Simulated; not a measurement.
# How long does r²SCAN take for GeN2H3?

GeN2H3 (SMILES [NH]1[NH][GeH]1) has 6 atoms, and is taken here as neutral and with spin multiplicity 2. A run at the r²SCAN-D4/def2-SVP level (75 basis functions) took 6.6 s, on 1 thread of an Intel Xeon at 2.5 GHz (Skylake/Cascade Lake). Every run below took under ten seconds.

Neighbour distances: Ge–N 1.99 to 2.09 Å, N–N 1.37 Å, Ge–H 1.66 Å, N–H 1.02 to 1.03 Å. Single points, run with an electronic-structure code. Settings: unrestricted. Hardware for each run: 1 thread of an Intel Xeon at 2.5 GHz (Skylake/Cascade Lake).
- r²SCAN-D4 (def2-SVP, 75 functions; no search from other starts): 6.6 s; energy −2187.78632 hartree
- HF (STO-3G, 31 functions): 1.1 s; energy −2160.84520 hartree

No cost ratio is given, since the runs differ in settings.

The r²SCAN-D4/def2-SVP run was launched with `dft run input.yaml --threads 1 --pin off --max-ram 2610MiB --events-out events.jsonl --progress --plain --runs-dir runs`.

Times are wall-clock times, each measured once on a shared host, where other jobs can slow it. The times of the program are those of a development build of December 2026. Unless noted, its times include a search for a lower state from other starts. Results belong to these settings; their convergence is not shown here.
